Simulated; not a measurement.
# How long does CCSD(T) take for SiH3S?

SiH3S has 5 atoms, and is taken here with a charge of +1 and with spin multiplicity 1. A run at the CCSD(T)/def2-TZVPP level (126 basis functions) took 3.6 s, on 2 threads of an Arm Neoverse V1.

Neighbour distances: Si–S 2.35 Å, S–H 1.35 Å, Si–H 1.52 Å. Single points, run with an electronic-structure code. Settings: def2-TZVPP (126 functions). Each one ran with 2 threads of an Arm Neoverse V1.

| Method | Energy (hartree) | Correlation energy (hartree) | HOMO–LUMO gap (eV) | Wall time | Notes |
| --- | --- | --- | --- | --- | --- |
| PBE-D4 | −688.85251 | – | – | 0.85 s |  |
| r²SCAN-D4 | −689.11139 | – | – | 1.8 s |  |
| B3LYP-D4 | −689.22070 | – | – | 1.0 s |  |
| PBE0-D4 | −688.91049 | – | 4.47 | 0.95 s |  |
| ωB97M-V | −689.12583 | – | – | 3.7 s |  |
| CCSD(T) | −688.25230 | −0.32937 | – | 3.6 s | 10 frozen orbitals |

At the same numerical settings on the same kind of machine, ωB97M-V took about 2.0 times as long as r²SCAN-D4, and CCSD(T) about 2.0 times. No ratio to r²SCAN-D4 is drawn for PBE0-D4, because of a very short run.

The CCSD(T) run was launched with `dft run in.yaml --threads 2 --pin off --events-out ev --progress --plain --max-ram 4352MiB`.

Times are wall-clock times, each measured once on a host shared with other jobs, which makes it rough. The times of the program are those of a development build of December 2026. Unless noted, its times include a search for a lower state from other starts. Results belong to these settings; their convergence is not shown here.
